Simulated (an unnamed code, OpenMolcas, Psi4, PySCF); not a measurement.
SiBiH5: results and run times by method

SiBiH5 has 7 atoms, and is taken here as neutral and with spin multiplicity 1. A run at the CCSD(T)/def2-TZVPD level (144 basis functions) needed 17 s in the unnamed code, on 4 threads of an Arm Neoverse N1, building on an earlier run.

Neighbour distances: Si–Bi 2.69 Å, Bi–H 1.81 Å, Si–H 1.49 to 1.50 Å. Single points, computed with the unnamed code. Settings: no search from other starts; core potential; started from an earlier run. Each one ran with 4 threads of an Arm Neoverse N1.

Method        Basis                       Energy (hartree)  Correlation energy (hartree)  HOMO–LUMO gap (eV)  Wall time  Notes
BLYP-D4       def2-TZVP (117 functions)   −507.08836        –                             4.96                1.2 s
PBE-D4        def2-TZVP (117 functions)   −506.99227        –                             5.04                0.95 s
r²SCAN-D4     def2-TZVP (117 functions)   −507.19114        –                             5.55                2.4 s
HF            def2-TZVP (117 functions)   −505.38532        –                             11.34               0.65 s
BHLYP-D4      def2-TZVP (117 functions)   −507.00471        –                             8.20                1.4 s
CAM-B3LYP-D4  def2-TZVP (117 functions)   −507.09866        –                             8.68                1.4 s
LC-ωPBE       def2-TZVP (117 functions)   −507.06486        –                             10.92               1.4 s
PBE-QIDH      def2-TZVP (117 functions)   −506.67670        –                             –                   2.5 s      9 frozen orbitals
MP2           def2-TZVP (117 functions)   −505.94899        −0.56366                      –                   1.1 s      9 frozen orbitals
RPA@PBE       def2-TZVP (117 functions)   −506.19158        −0.84407                      –                   2.3 s      9 frozen orbitals
CCSD(T)       def2-TZVPD (144 functions)  −505.97931        −0.59368                      –                   17 s       9 frozen orbitals

No ratio to PBE-D4/def2-TZVP is drawn for the higher levels, because of different settings or a start from an earlier run.

Another geometry was used too. Neighbour distances: Si–Bi 2.60 Å, Bi–H 1.78 Å, Si–H 1.46 Å. The geometry need not be a minimum. Single points, computed with PySCF 2.14.0.

Method        Basis                         Energy (hartree)  Correlation energy (hartree)  HOMO–LUMO gap (eV)  Dipole (D)  Hardware                                       Notes
TPSS0-D3(BJ)  CRENBS (27 functions)         −297.86127        –                             7.79                0.56        1 thread, Arm Neoverse V2                      core potential
MP2           ma-def2-TZVP (125 functions)  −505.94911        −0.56527                      –                   –           1 thread, Arm Neoverse V2                      9 frozen orbitals; core potential
G₀W₀@SPZ81    x2c-TZVPall (150 functions)   –                 –                             10.37               –           1 thread, Intel Xeon 6975P-C (Granite Rapids)  sfX2C

No ratio to TPSS0-D3(BJ)/CRENBS is drawn for MP2/ma-def2-TZVP or G₀W₀@SPZ81/x2c-TZVPall, since the runs differ in hardware or settings. The GW gap is that between quasiparticle levels.

The geometry is the same as just above. Single points, computed with OpenMolcas 26.06. Settings: core potential. Hardware for each run: 1 thread of an Arm Neoverse V2.

Method   Basis                      Energy (hartree)  Correlation energy (hartree)  HOMO–LUMO gap (eV)  Dipole (D)  Notes
PBE      def2-TZVP (117 functions)  −506.98390        –                             5.34                1.10        also forces
HF       def2-SVP (69 functions)    −505.27129        –                             12.22               0.99        also forces
B3LYP    def2-SVP (69 functions)    −507.10731        –                             6.82                1.04        also forces
CCSD(T)  def2-SVP (69 functions)    −505.55590        −0.28462                      –                   –           9 frozen orbitals

The geometry is the same as just above. Single points, computed with Psi4 1.11. Settings: core potential.

Method   Basis                        Energy (hartree)  HOMO–LUMO gap (eV)  Dipole (D)  Hardware                                             Notes
BOP      def2-TZVPPD (189 functions)  −507.07053        5.24                1.19        1 thread, Intel Xeon Platinum 8259CL (Cascade Lake)  density fitting
ωB97X-V  def2-TZVP (117 functions)    −507.04420        10.90               1.06        1 thread, Intel Xeon 6975P-C (Granite Rapids)

The CCSD(T)/def2-TZVPD run was launched with:
    dft run in.yaml --threads 4 --pin off --events-out ev --progress --plain --max-ram 3916MiB

Each time is the wall time of a single run on a shared host, where other jobs can slow it. The times of the unnamed code are those of a development build of December 2026. The results hold for the settings shown, and need not be converged.
